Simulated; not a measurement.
# LiBa6Nb2IrO12Cl2 at 2 levels of theory: results, times and hardware

The system is a periodic cell of composition LiBa6Nb2IrO12Cl2. A run at the r²SCAN level (24 atoms, 5×5×2 k mesh) needed 11 min, on 2 threads of an Intel Xeon at 2.5 GHz (Skylake/Cascade Lake).

Cell: 24 atoms, edges of 6.002, 6.034 and 15.407 Å, angles of 94.2°, 90° and 119.8°, 20.11 Å³ per atom. Single points with forces, stress, populations and field gradients, run with an electronic-structure code. Settings: a 5×5×2 k mesh; no spin polarisation. Hardware for each run: 2 threads of an Intel Xeon at 2.5 GHz (Skylake/Cascade Lake).
- PBE (plane waves to 420 eV with PAW): 7.8 min; gap 1.58 eV, pressure −2.1 GPa, largest force 0.486 eV/Å
- r²SCAN (plane waves to 500 eV with PAW; also fields on a grid): 11 min; gap 1.91 eV, pressure −3.9 GPa, largest force 0.775 eV/Å

No cost ratio is given, since the runs differ in settings.

The r²SCAN run was launched with `dft run input.yaml --threads 2 --pin off --max-ram 5120MiB --backend cpu --events-out ev --progress --plain --runs-dir out`.

Times are wall-clock times, each measured once on a shared host, where other jobs can slow it. The program was a development build of December 2026, and later builds may differ in speed. Gaps are read on the k mesh, which can miss the band edges. The results hold for the settings shown, and need not be converged.
